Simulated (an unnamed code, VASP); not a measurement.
# CeIn3: results and run times by method

The system is a crystal of composition CeIn3. A run at the PBEsol0 level (4 atoms, 3×3×3 k mesh) took 46 s in the unnamed code, on 2 threads of an Intel Xeon Platinum 8488C (Sapphire Rapids).

Cell: 4 atoms, space group Pm-3m, edges of 4.691 Å, angles of 90°, 25.80 Å³ per atom. Single points with forces and stress, computed with the unnamed code.

| Method | Basis | k mesh | Gap (eV) | Pressure (GPa) | Net moment (μB) | Wall time | Hardware | Notes |
| --- | --- | --- | --- | --- | --- | --- | --- | --- |
| PBE | PAW, 420 eV | 6×6×6 | none | 0.6 | – | 2.9 s | 2 threads, Arm Neoverse V1 | no spin polarisation |
| PBEsol | PAW, 420 eV | 6×6×6 | none | −2.7 | – | 2.1 s | 2 threads, Arm Neoverse V1 | no spin polarisation |
| r²SCAN+SOC | fully relativistic PAW, 500 eV | 5×5×5 | none | 0.7 | – | 2.4 min | 2 threads, Intel Xeon 6975P-C (Granite Rapids) | noncollinear spin; also bands on a path and band characters |
| PBEsol0 | PAW, 420 eV | 3×3×3 | none | −3.5 | 1.31 | 46 s | 2 threads, Intel Xeon Platinum 8488C (Sapphire Rapids) | spin-polarised |

No ratio to PBE is drawn for r²SCAN+SOC or PBEsol0, since the runs differ in hardware and settings.

The cell is the same as above. Single points with populations, run with VASP 6.6.1. Settings: spin-polarised.

| Method | Basis | k mesh | Gap (eV) | Pressure (GPa) | Net moment (μB) | Hardware | Notes |
| --- | --- | --- | --- | --- | --- | --- | --- |
| PBEsol+U | PAW (Ce, In_d), 500 eV | 7×7×7 | none | −2.7 | 0.80 | 1 MPI rank, AMD EPYC 9R14 (Zen 4) | U = 5 eV on Ce |
| r²SCAN | PAW (Ce, In_d), 800 eV | 6×6×6 | none | 0.2 | 0.96 | 1 MPI rank, AMD EPYC (Zen 5) | also fields on a grid |

The PBEsol0 run was launched with `dft run input.yaml --threads 2 --pin off --max-ram 5632MiB --backend cpu --events-out ev --progress --plain --runs-dir out`.

Each time is the wall time of a single run on a host shared with other jobs, which makes it rough. The times of the unnamed code are those of a development build of December 2026. With spin, its times can include a search for a lower state. Some runs may not have reached the lowest state. Results belong to these settings; their convergence is not shown here.
